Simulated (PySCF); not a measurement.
# What B97-D and PBE0 cost for CH7BrO2Si2

CH7BrO2Si2 (SMILES CO[SiH2]O[SiH2]Br) has 13 atoms, and is taken here as neutral and with spin multiplicity 1. A TDDFT calculation at the PBE0/def2-SVPD level (211 basis functions) finished in 38 s in PySCF, on 1 thread of an Arm Neoverse V2. Every run below took under a minute.

Neighbour distances include: Si–Br 2.20 Å, Si–O 1.60 to 1.62 Å, C–O 1.39 Å, Si–H 1.45 to 1.46 Å. TDDFT calculations with polarisability, run with PySCF 2.14.0 (with in-house routines). Settings: def2-SVPD (211 functions); density fitting.
- B97-D (1 singlet and 5 triplets; Tamm–Dancoff; also fields on a grid): 41 s on 1 thread of an Arm Neoverse V1; lowest singlet excitation 6.24 eV, HOMO–LUMO gap 6.23 eV
- PBE0 (6 singlets and 2 triplets): 38 s on 1 thread of an Arm Neoverse V2; lowest singlet excitation 7.02 eV, HOMO–LUMO gap 8.29 eV

No ratio is drawn from the two times, since the runs differ in hardware and settings.

Times are wall-clock times, each measured once on a shared host, where other jobs can slow it. Results belong to these settings; their convergence is not shown here.
